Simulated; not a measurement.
# Si4H8F at 2 levels of theory: results, times and hardware

Si4H8F (SMILES F[SiH2][SiH+][SiH2][SiH3]) has 13 atoms, and is taken here with a charge of +1 and with spin multiplicity 1. A run at the r²SCAN-D4/def2-SVP level (126 basis functions) finished in 3.3 s, on 2 threads of an Arm Neoverse V2. Every run below took under ten seconds.

Neighbour distances: Si–Si 2.37 Å, Si–F 1.61 Å, Si–H 1.46 to 1.48 Å. Single points, computed with an electronic-structure code. Each one ran with 2 threads of an Arm Neoverse V2.

| Method | Basis | Energy (hartree) | HOMO–LUMO gap (eV) | Wall time | Notes |
| --- | --- | --- | --- | --- | --- |
| r²SCAN-D4 | def2-SVP (126 functions) | −1261.74287 | 2.55 | 3.3 s | no search from other starts |
| HF | STO-3G (49 functions) | −1244.95928 | – | 0.26 s |  |

No cost ratio is given, since the runs differ in settings.

The r²SCAN-D4/def2-SVP run was launched with `dft run input.yaml --threads 2 --pin off --max-ram 4350MiB --events-out events.jsonl --progress --plain --runs-dir runs`.

Times are wall-clock times, each measured once on a host shared with other jobs, which makes it rough. The times of the program are those of a development build of December 2026. Unless noted, its times include a search for a lower state from other starts. Results belong to these settings; their convergence is not shown here.
